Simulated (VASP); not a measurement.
# How long does r²SCAN take for ScTiSe4?

The system is a crystal of composition ScTiSe4. A run at the r²SCAN level (6 atoms, 8×8×8 k mesh) took 28 min in VASP, with 1 MPI rank on an AMD EPYC (Zen 5).

Cell: 6 atoms, space group F-43m, edges of 5.688 Å, angles of 60°, 21.69 Å³ per atom. Single points with forces, stress and populations, computed with VASP 6.6.1. Settings: an 8×8×8 k mesh; spin-polarised.
- PBE (plane waves to 520 eV with PAW (Sc_sv, Se, Ti_sv)): 7.9 min with 1 MPI rank on an Intel Xeon Platinum 8375C (Ice Lake); no gap, pressure 0.1 GPa, largest force 0.007 eV/Å, net moment 3.33 μB
- r²SCAN (plane waves to 550 eV with PAW (Sc_sv, Se, Ti_sv)): 28 min with 1 MPI rank on an AMD EPYC (Zen 5); no gap, pressure 1.0 GPa, largest force 0.090 eV/Å, net moment 3.85 μB

No ratio is drawn from the two times, since the runs differ in hardware and settings. The time of r²SCAN includes a first step with PBE, which took 7.2 min.

Each step of the r²SCAN run was launched with `mpirun -np 1 vasp_std > vasp.out`.

Times are wall-clock times, each measured once on a shared host, where other jobs can slow it. Results belong to these settings; their convergence is not shown here.
